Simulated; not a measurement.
InGeNH2F2 at 3 levels of theory: results, times and hardware

InGeNH2F2 has 7 atoms, and is taken here as neutral and with spin multiplicity 1. A run at the CCSD(T)/def2-SVP level (110 basis functions) needed 23 s, on 2 threads of an Arm Neoverse V2.

Neighbour distances: In–F 2.24 to 2.27 Å, Ge–F 1.99 to 2.03 Å, Ge–N 1.86 Å, N–H 1.02 to 1.03 Å. Single points, run with an electronic-structure code. Settings: core potential. Each one ran with 2 threads of an Arm Neoverse V2.

Method   Basis                       Energy (hartree)  Correlation energy (hartree)  HOMO–LUMO gap (eV)  Dipole (D)  Wall time  Notes
PBE0     def2-TZVPD (245 functions)  −2522.53282       –                             5.22                2.26        15 s       also forces
MP2      def2-TZVPP (219 functions)  −2520.56025       −1.23158                      –                   –           8.1 s      16 frozen orbitals
CCSD(T)  def2-SVP (110 functions)    −2519.61236       −0.87124                      –                   –           23 s       16 frozen orbitals

No ratio to PBE0/def2-TZVPD is drawn for MP2/def2-TZVPP or CCSD(T)/def2-SVP, since the runs differ in settings.

The CCSD(T)/def2-SVP run was launched with:
    dft run input.yaml --threads 2 --pin off --max-ram 4350MiB --events-out events.jsonl --progress --plain --runs-dir runs

Each time is the wall time of a single run on a shared host, where other jobs can slow it. The times of the program are those of a development build of December 2026. Unless noted, its times include a search for a lower state from other starts. Results belong to these settings; their convergence is not shown here.
